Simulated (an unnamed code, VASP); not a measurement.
# What PBE and HSE06 cost for B27As26

The system is a supercell of composition B27As26 with a charge of +1 per cell. A run at the HSE06 level (53 atoms, 1×1×1 shifted k mesh) needed 15 min in VASP, with 1 MPI rank on an Intel Xeon.

Cell: 53 atoms, edges of 10.202 Å, angles of 60°, 14.17 Å³ per atom. Single points with forces, computed with the unnamed code. Settings: a 2×2×2 shifted k mesh; no spin polarisation. Hardware for each run: one NVIDIA H100 GPU and 2 threads of an AMD EPYC 7R13 (Zen 3).
- PBE (plane waves to 420 eV with PAW (an earlier set); started from an earlier run; also populations and analysis of states): gap 0.86 eV, largest force 0.037 eV/Å
- r²SCAN (plane waves to 500 eV with PAW (an earlier set)): gap 0.95 eV, largest force 0.071 eV/Å

The cell is the same as above. Single point with forces and stress, run with VASP 6.6.1. Settings: plane waves to 420 eV with PAW (As, B); a 1×1×1 shifted k mesh; no spin polarisation; symmetry off. HSE06 (PRECFOCK = Fast) took 15 min with 1 MPI rank on an Intel Xeon. Result: largest force 0.483 eV/Å.

The time of HSE06 includes a first step with PBE, which took 3.0 min.

Each step of the HSE06 run was launched with `mpirun -np 1 vasp_std > vasp.out`.

Each time is the wall time of a single run on a shared host, where other jobs can slow it. The unnamed code was a development build of December 2026. Gaps lie between the cell's highest filled and lowest empty level on the k mesh. The 1×1×1 mesh is coarse, and a denser one would cost more. The results hold for the settings shown, and need not be converged.
